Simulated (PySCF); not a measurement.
# What ωB97X and PBE0 cost for C8H4F6

C8H4F6 (SMILES FC(F)(F)c1ccccc1C(F)(F)F) has 18 atoms, and is taken here as neutral and with spin multiplicity 1. An NMR calculation at the PBE0/pcSseg-1 level (258 basis functions) finished in 53 s in PySCF, on 1 thread of an Arm Neoverse V2.

Neighbour distances: C–F 1.33 to 1.34 Å, C–C 1.39 to 1.52 Å, C–H 1.09 Å. NMR calculation, run with PySCF 2.14.0 (with in-house routines). Settings: pcSseg-1 (258 functions); density fitting. PBE0 took 53 s on 1 thread of an Arm Neoverse V2. Result: mean C shielding 50.6 ppm, mean H shielding 23.34 ppm, HOMO–LUMO gap 6.72 eV.

The geometry is the same as above. Single point, run with PySCF 2.14.0 (with in-house routines). Settings: ma-def2-SVP (272 functions); density fitting. ωB97X-D3(BJ) took 32 s on 1 thread of an Arm Neoverse V2. Result: energy −905.87222 hartree, HOMO–LUMO gap 10.93 eV, dipole 4.56 D.

Times are wall-clock times, each measured once on a shared host, where other jobs can slow it. The results hold for the settings shown, and need not be converged.
